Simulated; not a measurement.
# AlN3H8: results and run times by method

AlN3H8 has 12 atoms, and is taken here as neutral and with spin multiplicity 1. A run at the CCSD(T)/def2-TZVPP level (247 basis functions) finished in 1.8 min, on 4 threads of an Arm Neoverse V1. Every run below took under five minutes.

Neighbour distances: Al–N 1.78 to 1.90 Å, Al–H 1.81 to 1.83 Å, N–H 1.01 Å. The geometry comes from a search for a transition state. Single points, computed with an electronic-structure code. Hardware for each run: 4 threads of an Arm Neoverse V1.

| Method | Basis | Energy (hartree) | Correlation energy (hartree) | HOMO–LUMO gap (eV) | Wall time | Notes |
| --- | --- | --- | --- | --- | --- | --- |
| BLYP-D4 | def2-TZVPP (247 functions) | −411.59633 | – | – | 1.8 s |  |
| PBE-D4 | def2-TZVPP (247 functions) | −411.30160 | – | – | 1.7 s |  |
| B97M-V | def2-TZVPP (247 functions) | −411.55482 | – | – | 7.5 s |  |
| r²SCAN-D4 | def2-TZVPP (247 functions) | −411.52532 | – | – | 3.6 s |  |
| HF | STO-3G (32 functions) | −404.86496 | – | – | 0.10 s |  |
| B3LYP-D4 | def2-TZVPP (247 functions) | −411.68572 | – | – | 2.1 s |  |
| PBE0-D4 | def2-TZVPP (247 functions) | −411.33453 | – | 7.42 | 2.5 s |  |
| ωB97M-V | def2-TZVPP (247 functions) | −411.54342 | – | – | 7.5 s |  |
| PBE-QIDH | def2-TZVPP (247 functions) | −411.22054 | – | – | 4.6 s | 8 frozen orbitals |
| MP2 | def2-QZVPP (481 functions) | −410.89247 | −0.82957 | – | 20 s | 8 frozen orbitals |
| RPA@PBE | def2-TZVPP (247 functions) | −411.26137 | −1.25984 | – | 5.0 s | 8 frozen orbitals |
| CCSD(T) | def2-TZVPP (247 functions) | −410.88283 | −0.83692 | – | 1.8 min | 8 frozen orbitals |

With matching settings and hardware, PBE-QIDH/def2-TZVPP took about 2.7 times as long as PBE-D4/def2-TZVPP, RPA@PBE/def2-TZVPP about 2.9 times and CCSD(T)/def2-TZVPP about 65 times. No ratio to PBE-D4/def2-TZVPP is drawn for MP2/def2-QZVPP, since the runs differ in settings.

The CCSD(T)/def2-TZVPP run was launched with `dft run in.yaml --threads 4 --pin off --events-out ev --progress --plain --max-ram 9574MiB`.

Times are wall-clock times, each measured once on a shared host, where other jobs can slow it. The program was a development build of December 2026, and later builds may differ in speed. Unless noted, its times include a search for a lower state from other starts. Results belong to these settings; their convergence is not shown here.
